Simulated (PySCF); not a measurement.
# C4H5ClOSi at 5 levels of theory: results, times and hardware

C4H5ClOSi (SMILES Cl[SiH]1C=CC=CO1) has 12 atoms, and is taken here as neutral and with spin multiplicity 1. An NMR calculation at the B3LYP/pcSseg-1 level (158 basis functions) needed 16 s in PySCF, on 1 thread of an Arm Neoverse V1. Every run below took under a minute.

Neighbour distances include: Si–Cl 2.07 Å, Si–O 1.69 Å, Si–C 1.83 Å, C–O 1.33 Å. NMR calculations, run with PySCF 2.14.0 (with in-house routines). Settings: pcSseg-1 (158 functions); density fitting. Hardware for each run: 1 thread of an Arm Neoverse V1.

| Method | Mean C shielding (ppm) | Mean H shielding (ppm) | HOMO–LUMO gap (eV) | Wall time |
| --- | --- | --- | --- | --- |
| BP86 | 47.1 | 25.01 | 3.44 | 25 s |
| PBE | 47.4 | 24.93 | 3.43 | 25 s |
| B3LYP | 43.7 | 25.23 | 4.92 | 16 s |
| BHandHLYP | 46.8 | 25.32 | 7.19 | 16 s |
| mPW1PW91 | 48.6 | 25.08 | 5.31 | 17 s |

With matching settings and hardware, B3LYP took about 0.65 times as long as PBE. A ratio under one can come from fewer iterations or a quieter host.

Times are wall-clock times, each measured once on a shared host, where other jobs can slow it. Results belong to these settings; their convergence is not shown here.
